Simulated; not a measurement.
# The cost of calculations on MoPb

The system is a crystal of composition MoPb. A relaxation of cell and atoms at the r²SCAN level (2 atoms, 6×6×6 k mesh) finished in 73 s, on 1 thread of an Arm Neoverse V1.

Starting cell: 2 atoms, space group P-6m2, edges of 3.404, 3.404 and 3.315 Å, angles of 90°, 90° and 120°, 16.63 Å³ per atom. Relaxation of cell and atoms, computed with an electronic-structure code. Settings: plane waves to 500 eV with PAW; a 6×6×6 k mesh; no spin polarisation. r²SCAN took 73 s on 1 thread of an Arm Neoverse V1. Result: relaxed volume 20.04 Å³/atom, no gap.

Starting cell: 2 atoms, space group P-6m2, edges of 3.242, 3.242 and 4.293 Å, angles of 90°, 90° and 120°, 19.54 Å³ per atom. Relaxation of cell and atoms, run with an electronic-structure code. Settings: plane waves to 420 eV with PAW; a 12×12×10 k mesh; no spin polarisation. PBEsol took 32 s on 1 thread of an Intel Xeon Platinum 8488C (Sapphire Rapids). Result: relaxed volume 19.55 Å³/atom, no gap.

The r²SCAN run was launched with `dft run input.yaml --threads 1 --pin off --max-ram 2560MiB --backend cpu --events-out ev --progress --plain --runs-dir out`.

Each time is the wall time of a single run on a host shared with other jobs, which makes it rough. The program was a development build of December 2026, and later builds may differ in speed. The results hold for the settings shown, and need not be converged.
